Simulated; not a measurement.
# BSiSbH: results and run times by method

BSiSbH (SMILES [B+]=[SiH-]=[Sb-]) has 4 atoms, and is taken here with a charge of −1 and with spin multiplicity 3, which need not be its ground state. A run at the r²SCAN-D4/def2-SVPD level (84 basis functions) took 2.8 s, on 1 thread of an Intel Xeon 6975P-C (Granite Rapids).

Neighbour distances: Si–Sb 2.63 Å, B–Si 1.83 Å, Si–H 1.46 Å. Single points, run with an electronic-structure code. Settings: unrestricted. Hardware for each run: 1 thread of an Intel Xeon 6975P-C (Granite Rapids).
- r²SCAN-D4 (def2-SVPD, 84 functions; no search from other starts; core potential): 2.8 s; energy −555.01638 hartree
- HF (STO-3G, 42 functions): 3.6 s; energy −6561.53640 hartree

No cost ratio is given, since the runs differ in settings. The highest filled level lies above zero in at least one run, where the extra charge is then held only by the finite basis. ⟨S²⟩ of the unrestricted determinant reaches 2.71, against 2.00 for a pure spin state.

The r²SCAN-D4/def2-SVPD run was launched with `dft run input.yaml --threads 1 --pin off --max-ram 2610MiB --events-out events.jsonl --progress --plain --runs-dir runs`.

Each time is the wall time of a single run on a host shared with other jobs, which makes it rough. The times of the program are those of a development build of December 2026. Unless noted, its times include a search for a lower state from other starts. The results hold for the settings shown, and need not be converged.
